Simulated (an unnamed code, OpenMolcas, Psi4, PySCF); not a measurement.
# BBrCl2 at 15 levels of theory: results, times and hardware

BBrCl2 has 4 atoms, and is taken here with a charge of +1 and with spin multiplicity 2. A run at the CCSD(T)/cc-pVDZ level (77 basis functions) took 53 s in the unnamed code, on 1 thread of an Arm Neoverse V1.

Neighbour distances: B–Br 1.90 Å, B–Cl 1.73 Å. Single points, computed with the unnamed code. Settings: cc-pVDZ (77 functions); unrestricted. Each run used 1 thread of an Arm Neoverse V1.

| Method | Energy (hartree) | Correlation energy (hartree) | Wall time | Notes |
| --- | --- | --- | --- | --- |
| PBE | −3518.32364 | – | 19 s |  |
| revPBE | −3518.72864 | – | 18 s |  |
| r²SCAN | −3519.02492 | – | 56 s |  |
| HF | −3515.81378 | – | 15 s |  |
| B3LYP | −3519.16589 | – | 21 s |  |
| PBE0 | −3518.47580 | – | 21 s |  |
| ωB97M-V | −3518.90595 | – | 3.5 min |  |
| PBE-QIDH | −3517.88639 | – | 38 s | 20 frozen orbitals |
| MP2 | −3516.27126 | −0.45748 | 14 s | 20 frozen orbitals |
| RPA@PBE | −3516.53582 | −0.78748 | 34 s | 20 frozen orbitals |
| CCSD(T) | −3516.32530 | −0.51152 | 53 s | 20 frozen orbitals |

No ratio to PBE is drawn for the higher levels, because of different settings or searches for a lower state. MP2 gives 89 % of the correlation energy of CCSD(T).

The geometry is the same as above. Single points, run with Psi4 1.11. Settings: cc-pVDZ (77 functions); unrestricted.

| Method | Energy (hartree) | Correlation energy (hartree) | Hardware | Notes |
| --- | --- | --- | --- | --- |
| PBE | −3518.32364 | – | 1 thread, Intel Xeon Platinum 8488C (Sapphire Rapids) |  |
| r²SCAN | −3519.02498 | – | 1 thread, Intel Xeon Platinum 8488C (Sapphire Rapids) | also forces |
| HF | −3515.81378 | – | 1 thread, Intel Xeon 6975P-C (Granite Rapids) | also forces |
| B3LYP | −3519.16589 | – | 1 thread, Intel Xeon Platinum 8259CL (Cascade Lake) | also forces |
| DSD-PBEP86 | −3517.43945 | – | 1 thread, Intel Xeon Platinum 8259CL (Cascade Lake) | 20 frozen orbitals; density fitting for correlation |
| MP2 | −3516.27126 | −0.45748 | 1 thread, Intel Xeon 6975P-C (Granite Rapids) | 20 frozen orbitals |
| MP3 | −3516.30262 | −0.48884 | 1 thread, Intel Xeon Platinum 8259CL (Cascade Lake) | 20 frozen orbitals |
| CCSD | −3516.30901 | −0.49523 | 1 thread, Intel Xeon 6975P-C (Granite Rapids) | 20 frozen orbitals |

MP2 gives 92 % of the correlation energy of CCSD. The T1 diagnostic reaches 0.045, so coupled cluster is less dependable here than usual.

The geometry is the same as above. Single points, run with PySCF 2.14.0. Settings: cc-pVDZ (77 functions); unrestricted. Each one ran with 1 thread of an Arm Neoverse V2.

| Method | Energy (hartree) | Correlation energy (hartree) | Notes |
| --- | --- | --- | --- |
| PBE | −3518.32364 | – |  |
| r²SCAN | −3519.02491 | – |  |
| B3LYP | −3519.16589 | – |  |
| B2PLYP | −3518.35779 | – | 20 frozen orbitals |
| CCSD(T) | −3516.32530 | −0.51152 | 20 frozen orbitals |

The geometry is the same as above. Single points, computed with OpenMolcas 26.06. Settings: cc-pVDZ (77 functions). Hardware for each run: 1 thread of an Arm Neoverse V1.

| Method | Energy (hartree) | Notes |
| --- | --- | --- |
| PBE | −3518.32363 | unrestricted |
| r²SCAN | −3519.02498 | unrestricted |
| HF | −3515.81378 | unrestricted |
| PBE0 | −3518.47579 | unrestricted |
| CCSD(T) | −3516.32534 | 20 frozen orbitals; restricted open-shell |

The CCSD(T) (unnamed code) run was launched with `dft run molecule.yaml --threads 1 --pin off --max-ram 3480MiB --events-out events.jsonl --progress --plain --runs-dir runs`.

Each time is the wall time of a single run on a shared host, where other jobs can slow it. The unnamed code was a development build of December 2026, and later builds may differ in speed. Unless noted, its times include a search for a lower state from other starts. The results hold for the settings shown, and need not be converged.
